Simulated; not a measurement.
# The cost of calculations on CHGeO2

CHGeO2 (SMILES O[C]1=[Ge+][O]1) has 5 atoms, and is taken here with a charge of +1 and with spin multiplicity 1. A run at the r²SCAN-D4/def2-SVP level (79 basis functions) needed 1.5 s, on 1 thread of an Arm Neoverse V2. Every run below took under ten seconds.

Neighbour distances: Ge–O 1.92 Å, Ge–C 1.99 Å, C–O 1.24 to 1.30 Å, O–H 0.99 Å. Single points, run with an electronic-structure code. Each run used 1 thread of an Arm Neoverse V2.

| Method | Basis | Energy (hartree) | Wall time | Notes |
| --- | --- | --- | --- | --- |
| r²SCAN-D4 | def2-SVP (79 functions) | −2265.34286 | 1.5 s | no search from other starts |
| HF | STO-3G (34 functions) | −2237.19601 | 0.16 s |  |

No cost ratio is given, since the runs differ in settings.

The r²SCAN-D4/def2-SVP run was launched with `dft run input.yaml --threads 1 --pin off --max-ram 2610MiB --events-out events.jsonl --progress --plain --runs-dir runs`.

Each time is the wall time of a single run on a host shared with other jobs, which makes it rough. The program was a development build of December 2026, and later builds may differ in speed. Unless noted, its times include a search for a lower state from other starts. The results hold for the settings shown, and need not be converged.
